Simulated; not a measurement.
# Timings for CH2ISi2: HF and r²SCAN

CH2ISi2 (SMILES [SiH2]C#[Si]I) has 6 atoms, and is taken here as neutral and with spin multiplicity 2. A run at the r²SCAN-D4/def2-SVP level (86 basis functions) needed 3.6 s, on 2 threads of an Arm Neoverse V1.

Neighbour distances: Si–I 2.53 Å, Si–C 1.75 to 1.77 Å, Si–H 1.46 to 1.47 Å. Single points, run with an electronic-structure code. Settings: unrestricted. Each run used 2 threads of an Arm Neoverse V1.
- r²SCAN-D4 (def2-SVP, 86 functions; no search from other starts; core potential): 3.6 s; energy −915.71808 hartree
- HF (STO-3G, 52 functions): 4.8 s; energy −7460.33859 hartree

No ratio is drawn from the two times, since the runs differ in settings. ⟨S²⟩ of the unrestricted determinant reaches 1.43, against 0.75 for a pure spin state.

The r²SCAN-D4/def2-SVP run was launched with `dft run input.yaml --threads 2 --pin off --max-ram 4350MiB --events-out events.jsonl --progress --plain --runs-dir runs`.

Times are wall-clock times, each measured once on a host shared with other jobs, which makes it rough. The program was a development build of December 2026, and later builds may differ in speed. Unless noted, its times include a search for a lower state from other starts. Results belong to these settings; their convergence is not shown here.
